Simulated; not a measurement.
# What PBE0 and CCSD(T) cost for CHF2GaSi

CHF2GaSi (SMILES F[Si+](F)[CH][Ga]) has 6 atoms, and is taken here with a charge of +1 and with spin multiplicity 2. A run at the CCSD(T)/def2-SVP level (97 basis functions) needed 14 s, on 2 threads of an Intel Xeon 6975P-C (Granite Rapids). Every run below took under a minute.

Neighbour distances: Ga–C 1.90 Å, Si–F 1.57 to 1.58 Å, Si–C 1.70 Å, C–H 1.10 Å. Single points, computed with an electronic-structure code. Settings: unrestricted. Each one ran with 2 threads of an Intel Xeon 6975P-C (Granite Rapids).
- PBE0 (def2-TZVPD, 223 functions; also forces): 10 s; energy −2452.02115 hartree
- MP2 (def2-TZVPP, 197 functions; 17 frozen orbitals): 11 s; energy −2450.37499 hartree, correlation energy −0.93169 hartree
- CCSD(T) (def2-SVP, 97 functions; 17 frozen orbitals): 14 s; energy −2449.55579 hartree, correlation energy −0.78139 hartree

No ratio to PBE0/def2-TZVPD is drawn for MP2/def2-TZVPP or CCSD(T)/def2-SVP, since the runs differ in settings.

The CCSD(T)/def2-SVP run was launched with `dft run input.yaml --threads 2 --pin off --max-ram 4350MiB --events-out events.jsonl --progress --plain --runs-dir runs`.

Each time is the wall time of a single run on a shared host, where other jobs can slow it. The times of the program are those of a development build of December 2026. Unless noted, its times include a search for a lower state from other starts. Results belong to these settings; their convergence is not shown here.
